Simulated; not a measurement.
# Timings for BrF3: PBEsol and r²SCAN

The system is a crystal of composition BrF3. A relaxation of cell and atoms at the r²SCAN+rVV10 level (8 atoms, 6×6×8 k mesh) took 1.9 min, on 2 threads of an AMD EPYC 7R13 (Zen 3).

Starting cell: 8 atoms, space group P6_3/mmc, edges of 7.307, 7.307 and 3.292 Å, angles of 90°, 90° and 120°, 19.03 Å³ per atom. Relaxation of cell and atoms, run with an electronic-structure code. Settings: plane waves to 500 eV with PAW; a 6×6×8 k mesh; no spin polarisation. r²SCAN+rVV10 took 1.9 min on 2 threads of an AMD EPYC 7R13 (Zen 3). Result: relaxed volume 14.91 Å³/atom, no gap.

Starting cell: 8 atoms, space group P6_3/mmc, edges of 5.638, 5.638 and 4.543 Å, angles of 90°, 90° and 120°, 15.64 Å³ per atom. Relaxation of cell and atoms, run with an electronic-structure code. Further output: fields on a grid. Settings: plane waves to 420 eV with PAW; a 6×6×6 k mesh; no spin polarisation. PBEsol took 1.8 min on 2 threads of an AMD EPYC 7R13 (Zen 3). Result: relaxed volume 19.03 Å³/atom, no gap.

The r²SCAN+rVV10 run was launched with `dft run input.yaml --threads 2 --pin off --max-ram 29491MiB --backend cpu --events-out ev --progress --plain --runs-dir out`.

Times are wall-clock times, each measured once on a shared host, where other jobs can slow it. The times of the program are those of a development build of December 2026. Results belong to these settings; their convergence is not shown here.
